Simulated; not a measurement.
# What PBE and r²SCAN cost for MgIr4C3

The system is a crystal of composition MgIr4C3. A run at the r²SCAN level (8 atoms, 6×6×8 k mesh) finished in 40 s, on 1 thread of an Intel Xeon Platinum 8488C (Sapphire Rapids). Every run below took under ten minutes.

Cell: 8 atoms, space group P4mm, edges of 5.514, 5.514 and 4.222 Å, angles of 90°, 16.05 Å³ per atom. Single points with forces and stress, computed with an electronic-structure code. Settings: a 6×6×8 k mesh. Each one ran with 1 thread of an Intel Xeon Platinum 8488C (Sapphire Rapids).

| Method | Basis | Gap (eV) | Pressure (GPa) | Largest force (eV/Å) | Wall time | Notes |
| --- | --- | --- | --- | --- | --- | --- |
| PBE+SOC | fully relativistic PAW, 420 eV | none | 0.0 | 0.058 | 5.8 min | noncollinear spin; also bands on a path, DOS, populations and fields on a grid |
| r²SCAN | PAW, 500 eV | none | −3.5 | 0.202 | 40 s | no spin polarisation |

No cost ratio is given, since the runs differ in settings.

The r²SCAN run was launched with `dft run input.yaml --threads 1 --pin off --max-ram 2560MiB --backend cpu --events-out ev --progress --plain --runs-dir out`.

Times are wall-clock times, each measured once on a host shared with other jobs, which makes it rough. The times of the program are those of a development build of December 2026. With spin, its times can include a search for a lower state. The results hold for the settings shown, and need not be converged.
